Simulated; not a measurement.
# Timings for CH5NSZn: LDA, CCSD(T) and more

CH5NSZn (SMILES C[S][Zn][NH2]) has 9 atoms, and is taken here as neutral and with spin multiplicity 1. A run at the CCSD(T)/def2-TZVPP level (238 basis functions) took 2.3 min, on 4 threads of an Arm Neoverse V1. Every run below took under five minutes.

Neighbour distances include: Zn–S 2.15 Å, Zn–N 1.82 Å, C–S 1.82 Å, N–H 1.01 Å. Single points, run with an electronic-structure code. Hardware for each run: 4 threads of an Arm Neoverse V1.

| Method | Basis | Energy (hartree) | Correlation energy (hartree) | HOMO–LUMO gap (eV) | Dipole (D) | Wall time | Notes |
| --- | --- | --- | --- | --- | --- | --- | --- |
| LDA | def2-TZVPP (238 functions) | −2268.44611 | – | 4.13 | – | 1.2 s |  |
| revPBE-D4 | def2-TZVPP (238 functions) | −2273.34317 | – | 4.22 | – | 2.0 s |  |
| B97M-V | def2-TZVPP (238 functions) | −2273.07731 | – | 4.56 | – | 9.0 s |  |
| r²SCAN-D4 | def2-TZVPP (238 functions) | −2273.45094 | – | 4.78 | 1.09 | 4.8 s | also forces |
| BHLYP-D4 | def2-TZVPP (238 functions) | −2273.44709 | – | 7.86 | – | 3.3 s |  |
| HSE06-D4 | def2-TZVPP (238 functions) | −2273.03447 | – | 5.41 | – | 3.4 s |  |
| PBE0-D4 | def2-TZVPP (238 functions) | −2273.04916 | – | 6.17 | – | 3.1 s |  |
| PBE-QIDH | def2-TZVPP (238 functions) | −2272.69957 | – | – | – | 5.5 s | 16 frozen orbitals |
| MP2 | def2-QZVPP (434 functions) | −2271.86646 | −1.16186 | – | – | 20 s | 16 frozen orbitals |
| RPA@PBE | def2-TZVPP (238 functions) | −2272.15532 | −1.58189 | – | – | 4.3 s | 16 frozen orbitals |
| CCSD(T) | def2-TZVPP (238 functions) | −2271.75339 | −1.10732 | – | – | 2.3 min | 16 frozen orbitals |

On like hardware and at like settings, PBE-QIDH/def2-TZVPP took about 4.4 times as long as LDA/def2-TZVPP, RPA@PBE/def2-TZVPP about 3.4 times and CCSD(T)/def2-TZVPP about 110 times. No ratio to LDA/def2-TZVPP is drawn for r²SCAN-D4/def2-TZVPP or MP2/def2-QZVPP, since the runs differ in settings.

The CCSD(T)/def2-TZVPP run was launched with `dft run in.yaml --threads 4 --pin off --events-out ev --progress --plain --max-ram 10444MiB`.

Times are wall-clock times, each measured once on a host shared with other jobs, which makes it rough. The program was a development build of December 2026, and later builds may differ in speed. Unless noted, its times include a search for a lower state from other starts. The results hold for the settings shown, and need not be converged.
